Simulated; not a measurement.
# The cost of calculations on Rb2HgF4

The system is a crystal of composition Rb2HgF4. A run at the HSE06 level (7 atoms, 4×4×4 k mesh) needed 2.1 min, on 4 threads of an Arm Neoverse V1. Every run below took under five minutes.

Cell: 7 atoms, space group I4/mmm, edges of 7.596 Å, angles of 144.9°, 144.9° and 50.5°, 20.60 Å³ per atom. Single points with forces, stress and bands on a path, run with an electronic-structure code. Settings: no spin polarisation. Each one ran with 4 threads of an Arm Neoverse V1.

| Method | Basis | k mesh | Gap (eV) | Pressure (GPa) | Largest force (eV/Å) | Wall time |
| --- | --- | --- | --- | --- | --- | --- |
| PBE | PAW, 420 eV | 8×8×8 | 1.89 | 2.4 | 0.204 | 9.2 s |
| r²SCAN | PAW, 500 eV | 8×8×8 | 2.42 | 0.0 | 0.001 | 14 s |
| HSE06 | PAW, 420 eV | 4×4×4 | 3.62 | 0.8 | 0.087 | 2.1 min |
| PBE0 | PAW, 420 eV | 4×4×4 | 4.37 | 0.7 | 0.083 | 2.1 min |

No ratio to PBE is drawn for r²SCAN, HSE06 or PBE0, since the runs differ in settings.

Starting cell: 7 atoms, space group I4/mmm, edges of 7.697 Å, angles of 144.5°, 144.5° and 51.1°, 21.85 Å³ per atom. Relaxation of cell and atoms, run with an electronic-structure code. Further output: fields on a grid. Settings: plane waves to 500 eV with PAW; an 8×8×8 k mesh; no spin polarisation. r²SCAN took 1.7 min on 4 threads of an Arm Neoverse V1. Result: relaxed volume 20.60 Å³/atom, gap 2.42 eV.

The HSE06 run was launched with `dft run input.yaml --threads 4 --pin off --max-ram 5529MiB --backend cpu --events-out ev --progress --plain --runs-dir out`.

Each time is the wall time of a single run on a shared host, where other jobs can slow it. The program was a development build of December 2026, and later builds may differ in speed. Gaps are read on the k mesh, which can miss the band edges. The results hold for the settings shown, and need not be converged.
